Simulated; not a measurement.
# MgB63N63: results and run times by method

The system is a supercell of composition MgB63N63 with a charge of −1 per cell. A run at the HSE06 level (127 atoms, 1×1×1 shifted k mesh) finished in 46 s, on one NVIDIA H100 GPU and 4 threads of an AMD EPYC 7R13 (Zen 3), building on an earlier run. Every run below took under a minute.

Cell: 127 atoms, edges of 10.251 Å, angles of 60°, 6.00 Å³ per atom. Single points with forces, computed with an electronic-structure code. Settings: spin-polarised; total moment held. Hardware for each run: one NVIDIA H100 GPU and 4 threads of an AMD EPYC 7R13 (Zen 3).
- PBE (plane waves to 420 eV with PAW (an earlier set); 2×2×2 shifted mesh; started from an earlier run; also populations, field gradients and analysis of states): 19 s; gap 0.66 eV, largest force 0.148 eV/Å, net moment 1.00 μB
- r²SCAN (plane waves to 500 eV with PAW (an earlier set); 1×1×1 shifted mesh): 3.3 s; gap 1.34 eV, largest force 0.167 eV/Å, net moment 1.00 μB
- HSE06 (plane waves to 420 eV with PAW (an earlier set); 1×1×1 shifted mesh; started from an earlier run; also populations, field gradients and analysis of states): 46 s; gap 2.03 eV, largest force 0.240 eV/Å, net moment 1.00 μB

No ratio to PBE is drawn for r²SCAN or HSE06, since the runs differ in settings.

Each time is the wall time of a single run on a shared host, where other jobs can slow it. Other jobs may have used the GPU too. The times of the program are those of a development build of December 2026. With spin, its times can include a search for a lower state. Gaps lie between the cell's highest filled and lowest empty level on the k mesh. The 1×1×1 mesh is coarse, and a denser one would cost more. Results belong to these settings; their convergence is not shown here.
